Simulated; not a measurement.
# Timings for CH6B2Si: PBE, CCSD(T) and more

CH6B2Si has 10 atoms, and is taken here as neutral and with spin multiplicity 1. A run at the CCSD(T)/def2-TZVPP level (219 basis functions) took 71 s, on 2 threads of an Arm Neoverse V1. Every run below took under five minutes.

Neighbour distances include: Si–C 1.71 Å, B–C 1.49 Å, B–B 1.55 Å, Si–H 1.48 Å. Single points, run with an electronic-structure code. Settings: def2-TZVPP (219 functions). Each run used 2 threads of an Arm Neoverse V1.
- PBE-D4: 2.6 s; energy −380.55603 hartree
- r²SCAN-D4: 5.5 s; energy −380.75869 hartree
- B3LYP-D4: 3.2 s; energy −380.89582 hartree
- PBE0-D4: 3.5 s; energy −380.60169 hartree, HOMO–LUMO gap 4.28 eV
- ωB97M-V: 11 s; energy −380.76501 hartree
- CCSD(T) (8 frozen orbitals): 71 s; energy −380.16133 hartree, correlation energy −0.56862 hartree

With matching settings and hardware, r²SCAN-D4 took about 2.2 times as long as PBE-D4, ωB97M-V about 4.1 times and CCSD(T) about 28 times.

The CCSD(T) run was launched with `dft run in.yaml --threads 2 --pin off --events-out ev --progress --plain --max-ram 4352MiB`.

Times are wall-clock times, each measured once on a host shared with other jobs, which makes it rough. The times of the program are those of a development build of December 2026. Unless noted, its times include a search for a lower state from other starts. Results belong to these settings; their convergence is not shown here.
